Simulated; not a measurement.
# C6H9ClO: results and run times by method

C6H9ClO (SMILES CC1C=C(Cl)OC1C) has 17 atoms, and is taken here as neutral and with spin multiplicity 1. A run at the r²SCAN-D4/def2-SVP level (161 basis functions) needed 2.5 s, on 4 threads of an Arm Neoverse V1.

Neighbour distances: C–Cl 1.70 Å, C–O 1.35 to 1.44 Å, C–C 1.33 to 1.56 Å, C–H 1.07 to 1.10 Å. Single points, run with an electronic-structure code. Each one ran with 4 threads of an Arm Neoverse V1.

| Method | Basis | Energy (hartree) | Wall time | Notes |
| --- | --- | --- | --- | --- |
| r²SCAN-D4 | def2-SVP (161 functions) | −768.87537 | 2.5 s | no search from other starts |
| HF | STO-3G (53 functions) | −758.09515 | 0.26 s |  |

No cost ratio is given, since the runs differ in settings.

The r²SCAN-D4/def2-SVP run was launched with `dft run input.yaml --threads 4 --pin off --max-ram 7830MiB --events-out events.jsonl --progress --plain --runs-dir runs`.

Each time is the wall time of a single run on a host shared with other jobs, which makes it rough. The program was a development build of December 2026, and later builds may differ in speed. Unless noted, its times include a search for a lower state from other starts. Results belong to these settings; their convergence is not shown here.
